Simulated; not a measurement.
# The cost of calculations on CH4BNNa

CH4BNNa (SMILES B[CH+][NH][Na]) has 8 atoms, and is taken here with a charge of +1 and with spin multiplicity 1. A run at the CCSD(T)/def2-TZVPP level (181 basis functions) needed 65 s, on 2 threads of an Arm Neoverse V1. Every run below took under five minutes.

Neighbour distances include: Na–N 2.29 Å, C–N 1.28 Å, B–C 1.56 Å, N–H 1.02 Å. Single points, run with an electronic-structure code. Settings: def2-TZVPP (181 functions). Each one ran with 2 threads of an Arm Neoverse V1.

| Method | Energy (hartree) | Correlation energy (hartree) | HOMO–LUMO gap (eV) | Wall time | Notes |
| --- | --- | --- | --- | --- | --- |
| PBE-D4 | −281.94748 | – | – | 2.4 s |  |
| r²SCAN-D4 | −282.12458 | – | – | 5.0 s |  |
| B3LYP-D4 | −282.25880 | – | – | 3.6 s |  |
| PBE0-D4 | −281.97732 | – | 6.68 | 3.0 s |  |
| ωB97M-V | −282.15815 | – | – | 11 s |  |
| CCSD(T) | −281.71666 | −0.67387 | – | 65 s | 4 frozen orbitals |

On like hardware and at like settings, r²SCAN-D4 took about 2.1 times as long as PBE-D4, ωB97M-V about 4.7 times and CCSD(T) about 27 times.

The CCSD(T) run was launched with `dft run in.yaml --threads 2 --pin off --events-out ev --progress --plain --max-ram 4352MiB`.

Times are wall-clock times, each measured once on a host shared with other jobs, which makes it rough. The program was a development build of December 2026, and later builds may differ in speed. Unless noted, its times include a search for a lower state from other starts. The results hold for the settings shown, and need not be converged.
